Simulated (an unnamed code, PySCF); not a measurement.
# How long does PBE0 take for C5H6FN3?

C5H6FN3 (SMILES Fc1nncn1C1CC1) has 15 atoms, and is taken here as neutral and with spin multiplicity 1. An NMR calculation at the PBE0/pcSseg-1 level (183 basis functions) finished in 24 s in PySCF, on 1 thread of an Arm Neoverse V1.

Neighbour distances include: C–F 1.32 Å, N–N 1.35 Å, C–N 1.29 to 1.42 Å, C–C 1.50 Å. Single points, run with the unnamed code. Each one ran with 4 threads of an Arm Neoverse V1.
- r²SCAN-D4 (def2-SVP, 156 functions; no search from other starts): energy −457.59101 hartree
- HF (STO-3G, 51 functions): energy −449.71033 hartree

Another geometry was used too. Neighbour distances include: C–F 1.32 Å, N–N 1.34 Å, C–N 1.29 to 1.42 Å, C–C 1.50 Å. NMR calculation with field gradients, computed with PySCF 2.14.0 (with in-house routines). Settings: pcSseg-1 (183 functions); density fitting. PBE0 took 24 s on 1 thread of an Arm Neoverse V1. Result: mean C shielding 116.2 ppm, mean H shielding 29.25 ppm, HOMO–LUMO gap 7.68 eV.

The r²SCAN-D4/def2-SVP run was launched with `dft run input.yaml --threads 4 --pin off --max-ram 7830MiB --events-out events.jsonl --progress --plain --runs-dir runs`.

Times are wall-clock times, each measured once on a shared host, where other jobs can slow it. The unnamed code was a development build of December 2026. Results belong to these settings; their convergence is not shown here.
